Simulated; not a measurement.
# How long does CCSD(T) take for AlH4O4?

AlH4O4 has 9 atoms, and is taken here as neutral and with spin multiplicity 2. A run at the CCSD(T)/def2-SVPD level (148 basis functions) took 3.1 min, on 4 threads of an Arm Neoverse V1, building on an earlier run. Every run below took under five minutes.

Neighbour distances: Al–O 1.79 Å, O–H 0.96 Å. Single points, run with an electronic-structure code. Settings: unrestricted; no search from other starts; started from an earlier run. Hardware for each run: 4 threads of an Arm Neoverse V1.

| Method | Basis | Energy (hartree) | Correlation energy (hartree) | Wall time | Notes |
| --- | --- | --- | --- | --- | --- |
| PBE-D4 | def2-TZVPD (239 functions) | −545.56424 | – | 5.5 s |  |
| r²SCAN-D4 | def2-TZVPD (239 functions) | −545.83822 | – | 11 s |  |
| PBE0-D4 | def2-TZVPD (239 functions) | −545.55370 | – | 8.5 s |  |
| CCSD(T) | def2-SVPD (148 functions) | −544.39419 | −0.88653 | 3.1 min | 9 frozen orbitals |

No ratio to PBE-D4/def2-TZVPD is drawn for r²SCAN-D4/def2-TZVPD, PBE0-D4/def2-TZVPD or CCSD(T)/def2-SVPD, because of different settings or a start from an earlier run. The T1 diagnostic reaches 0.057, so coupled cluster is less dependable here than usual.

The CCSD(T)/def2-SVPD run was launched with `dft run in.yaml --threads 4 --pin off --events-out ev --progress --plain --max-ram 3916MiB`.

Each time is the wall time of a single run on a shared host, where other jobs can slow it. The program was a development build of December 2026, and later builds may differ in speed. Results belong to these settings; their convergence is not shown here.
